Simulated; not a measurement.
# Cu3H: results and run times by method

Cu3H has 4 atoms, and is taken here as neutral and with spin multiplicity 3, which need not be its ground state. A run at the RPA@PBE/def2-TZVP level (141 basis functions) finished in 6.5 s, on 4 threads of an Arm Neoverse V1, building on an earlier run.

Neighbour distances: Cu–Cu 2.39 to 2.48 Å, Cu–H 1.63 Å. Single points, run with an electronic-structure code. Settings: def2-TZVP (141 functions); unrestricted; no search from other starts; started from an earlier run. Each run used 4 threads of an Arm Neoverse V1.

| Method | Energy (hartree) | Correlation energy (hartree) | Wall time | Notes |
| --- | --- | --- | --- | --- |
| PBE-D4 | −4921.44240 | – | 3.0 s |  |
| r²SCAN-D4 | −4922.12052 | – | 7.5 s |  |
| HF | −4917.33325 | – | 2.8 s |  |
| B3LYP-D4 | −4922.30680 | – | 4.5 s |  |
| CAM-B3LYP-D4 | −4922.45062 | – | 5.5 s |  |
| PBE0-D4 | −4921.41264 | – | 5.5 s |  |
| RPA@PBE | −4918.81992 | −1.65657 | 6.5 s | 27 frozen orbitals |

No ratio to PBE-D4 is drawn for the higher levels, because of a start from an earlier run.

The RPA@PBE run was launched with `dft run in.yaml --threads 4 --pin off --events-out ev --progress --plain --max-ram 3916MiB`.

Times are wall-clock times, each measured once on a host shared with other jobs, which makes it rough. The program was a development build of December 2026, and later builds may differ in speed. Results belong to these settings; their convergence is not shown here.
